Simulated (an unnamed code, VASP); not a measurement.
# PBE and PBE0 for Si30

The system is a supercell of composition Si30 with a charge of +1 per cell.

Cell: 30 atoms, edges of 9.474 Å, angles of 109.5°, 21.82 Å³ per atom. Single points with forces, computed with the unnamed code. Settings: a 1×1×1 shifted k mesh; spin-polarised; total moment held. Hardware for each run: one NVIDIA H100 GPU and 2 threads of an AMD EPYC 7R13 (Zen 3).
- LDA (plane waves to 420 eV with PAW (an earlier set)): 12 s; gap 0.08 eV, largest force 0.136 eV/Å, net moment 1.00 μB
- PBE (plane waves to 550 eV with PAW (an earlier set)): 19 s; gap 0.13 eV, largest force 0.021 eV/Å, net moment 1.00 μB
- r²SCAN (plane waves to 500 eV with PAW (an earlier set)): 21 s; gap 0.28 eV, largest force 0.177 eV/Å, net moment 1.00 μB

No ratio to PBE is drawn for r²SCAN, since the runs differ in settings.

Cell: 30 atoms, edges of 9.474 Å, angles of 109.5°, 21.82 Å³ per atom. Its atoms' positions may differ from those above. Single point with forces, stress and populations, run with VASP 6.6.1. Settings: plane waves to 400 eV with PAW (Si); a 1×1×1 shifted k mesh; spin-polarised; symmetry off; total moment held; PBE0 (PRECFOCK = Fast) with 1 MPI rank on an AMD EPYC (Zen 5). Result: largest force 0.248 eV/Å, net moment 1.00 μB.

PBE0 includes a first step with PBE.

Each step of the PBE0 run was launched with `mpirun -np 1 vasp_std > vasp.out`.

Each time is the wall time of a single run on a host shared with other jobs, which makes it rough. Other jobs may have used the GPU too. The unnamed code was a development build of December 2026, and later builds may differ in speed. With spin, its times can include a search for a lower state. Gaps lie between the cell's highest filled and lowest empty level on the k mesh. The 1×1×1 mesh is coarse, and a denser one would cost more. The results hold for the settings shown, and need not be converged.
